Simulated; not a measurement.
# InBPNH2 at 2 levels of theory: results, times and hardware

InBPNH2 has 6 atoms, and is taken here as neutral and with spin multiplicity 1. A run at the r²SCAN-D4/def2-SVP level (82 basis functions) finished in 1.7 s, on 2 threads of an AMD EPYC 7R43 (Zen 3). Every run below took under ten seconds.

Neighbour distances include: In–P 2.71 Å, In–N 2.43 Å, P–N 1.57 Å, B–N 1.35 Å. Single points, run with an electronic-structure code. Each one ran with 2 threads of an AMD EPYC 7R43 (Zen 3).

| Method | Basis | Energy (hartree) | HOMO–LUMO gap (eV) | Wall time | Notes |
| --- | --- | --- | --- | --- | --- |
| r²SCAN-D4 | def2-SVP (82 functions) | −612.13599 | 1.49 | 1.7 s | no search from other starts; core potential |
| HF | STO-3G (48 functions) | −6099.02599 | – | 0.59 s |  |

No cost ratio is given, since the runs differ in settings.

The r²SCAN-D4/def2-SVP run was launched with `dft run input.yaml --threads 2 --pin off --max-ram 4350MiB --events-out events.jsonl --progress --plain --runs-dir runs`.

Times are wall-clock times, each measured once on a shared host, where other jobs can slow it. The program was a development build of December 2026, and later builds may differ in speed. Unless noted, its times include a search for a lower state from other starts. The results hold for the settings shown, and need not be converged.
